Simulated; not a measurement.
The cost of calculations on Zn32AsSe31

The system is a supercell of composition Zn32AsSe31 with a charge of −1 per cell. A relaxation of the atoms at the HSE06 level (64 atoms, 1×1×1 shifted k mesh) finished in 49 s, on one NVIDIA GB200 GPU and 8 threads of an Arm Neoverse V2. Every run below took under a minute.

Starting cell: 64 atoms, edges of 11.267 Å, angles of 90°, 22.35 Å³ per atom. Relaxation of the atoms, run with an electronic-structure code. Further output: populations and analysis of states. Settings: plane waves to 420 eV with PAW; a 1×1×1 shifted k mesh; no spin polarisation; symmetry off. HSE06 took 49 s on one NVIDIA GB200 GPU and 8 threads of an Arm Neoverse V2. Result: gap 3.31 eV.

Starting cell: 64 atoms, edges of 11.267 Å, angles of 90°, 22.35 Å³ per atom. Its atoms' positions may differ from those above. Relaxation of the atoms, run with an electronic-structure code. Further output: populations. Settings: plane waves to 420 eV with PAW; a 1×1×1 shifted k mesh; no spin polarisation; symmetry off. PBEsol took 4.8 s on one NVIDIA GB200 GPU and 8 threads of an Arm Neoverse V2. Result: gap 2.19 eV.

The HSE06 run was launched with:
    dft run in.yaml --threads 8 --pin off --max-ram 118750MiB --runs-dir r --events-out ev --progress --plain --backend cuda --devices 0, --max-vram 170GiB

Each time is the wall time of a single run on a shared host, where other jobs can slow it. Other jobs may have used the GPU too. The program was a development build of December 2026, and later builds may differ in speed. Gaps lie between the cell's highest filled and lowest empty level on the k mesh. The results hold for the settings shown, and need not be converged.
